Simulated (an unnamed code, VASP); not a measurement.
What PBE and HSE06 cost for BeSiSb2

The system is a crystal of composition BeSiSb2. A run at the HSE06 level (8 atoms, 4×2×4 k mesh) finished in 2.4 min in the unnamed code, on one NVIDIA H100 GPU and 2 threads of an AMD EPYC 7R13 (Zen 3).

Cell: 8 atoms, space group Pmn2_1, edges of 4.135, 8.239 and 5.790 Å, angles of 90°, 24.65 Å³ per atom. Single points with forces, stress and bands on a path, computed with the unnamed code. Settings: no spin polarisation.

Method  Basis        k mesh  Gap (eV)  Pressure (GPa)  Largest force (eV/Å)  Wall time  Hardware                                            Notes
PBE     PAW, 420 eV  6×4×4   0.06      1.0             0.163                 29 s       2 threads, AMD EPYC 7R13 (Zen 3)                    also fields on a grid
r²SCAN  PAW, 500 eV  6×4×4   0.22      0.0             0.001                 22 s       2 threads, AMD EPYC 7R13 (Zen 3)
HSE06   PAW, 420 eV  4×2×4   0.55      −0.5            0.080                 2.4 min    1 × NVIDIA H100 + 2 threads, AMD EPYC 7R13 (Zen 3)

No ratio to PBE is drawn for r²SCAN or HSE06, since the runs differ in hardware or settings.

The cell is the same as above. Single points with forces and stress, computed with VASP 6.6.1. Settings: no spin polarisation.

Method  Basis                     k mesh  Gap (eV)  Pressure (GPa)  Largest force (eV/Å)
PBE     PAW (Be, Sb, Si), 600 eV  6×4×4   0.05      1.3             0.191
r²SCAN  PAW (Be, Sb, Si), 660 eV  6×4×4   0.21      0.3             0.032
HSE06   PAW (Be, Sb, Si), 520 eV  4×2×4   0.56      −1.0            0.111

Starting cell: 8 atoms, space group Pmn2_1, edges of 4.115, 8.183 and 5.747 Å, angles of 90°, 24.19 Å³ per atom. Relaxation of cell and atoms, run with the unnamed code. Settings: plane waves to 500 eV with PAW; a 6×4×4 k mesh; no spin polarisation. r²SCAN+rVV10 took 2.4 min on 4 threads of an Arm Neoverse N1. Result: relaxed volume 24.40 Å³/atom, gap 0.20 eV.

The r²SCAN+rVV10 run was launched with:
    dft run input.yaml --threads 4 --pin off --max-ram 4608MiB --backend cpu --events-out ev --progress --plain --runs-dir out

Times are wall-clock times, each measured once on a shared host, where other jobs can slow it. Other jobs may have used the GPU too. The unnamed code was a development build of December 2026, and later builds may differ in speed. Gaps are read on the k mesh, which can miss the band edges. The results hold for the settings shown, and need not be converged.
